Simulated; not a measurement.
# What PBE and PBE0 cost for Si9H15

Si9H15 has 24 atoms, and is taken here with a charge of −1 and with spin multiplicity 1. A run at the PBE0-D4/def2-TZVP level (423 basis functions) finished in 31 s, on 4 threads of an Arm Neoverse V1. Every run below took under a minute.

Neighbour distances: Si–Si 2.34 to 2.37 Å, Si–H 1.49 to 1.50 Å. Single points, computed with an electronic-structure code. Settings: def2-TZVP (423 functions); no search from other starts. Hardware for each run: 4 threads of an Arm Neoverse V1.
- PBE-D4 (started from an earlier run): 14 s; energy −2613.28860 hartree, HOMO–LUMO gap 1.03 eV
- PBE0-D4: 31 s; energy −2613.54850 hartree, HOMO–LUMO gap 2.36 eV

No cost ratio is given, since the runs differ in settings. The highest filled level lies above zero in at least one run, where the extra charge is then held only by the finite basis.

The PBE0-D4 run was launched with `dft run in.yaml --threads 4 --pin off --events-out ev --progress --plain --max-ram 6963MiB`.

Each time is the wall time of a single run on a shared host, where other jobs can slow it. The times of the program are those of a development build of December 2026. The results hold for the settings shown, and need not be converged.
